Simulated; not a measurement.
# BSiH5Se at 3 levels of theory: results, times and hardware

BSiH5Se (SMILES [SiH3]B[SeH]) has 8 atoms, and is taken here as neutral and with spin multiplicity 1. A geometry optimisation at the BHLYP-D4/def2-SVP level (89 basis functions) needed 27 s, on 1 thread of an Intel Xeon Platinum 8375C (Ice Lake). Every run below took under a minute.

Neighbour distances at the start include: B–Se 1.91 Å, B–Si 2.01 Å, Se–H 1.49 Å, Si–H 1.51 Å. Geometry optimisations, computed with an electronic-structure code. Settings: def2-SVP (89 functions).

| Method | Energy (hartree) | Dipole (D) | Wall time | Hardware |
| --- | --- | --- | --- | --- |
| PBE-D4 | −2717.93428 | 0.87 | 13 s | 1 thread, Intel Xeon Platinum 8375C (Ice Lake) |
| HF | −2715.96520 | 0.36 | 36 s | 1 thread, Arm Neoverse N1 |
| BHLYP-D4 | −2718.47229 | 0.53 | 27 s | 1 thread, Intel Xeon Platinum 8375C (Ice Lake) |

No ratio to PBE-D4 is drawn for BHLYP-D4, because of possibly different numbers of steps.

The BHLYP-D4 run was launched with `dft run input.yaml --threads 1 --pin off --max-ram 2560MiB --backend cpu --events-out ev --progress --plain --runs-dir out`.

Each time is the wall time of a single run on a host shared with other jobs, which makes it rough. The program was a development build of December 2026, and later builds may differ in speed. Unless noted, its times include a search for a lower state from other starts. The results hold for the settings shown, and need not be converged.
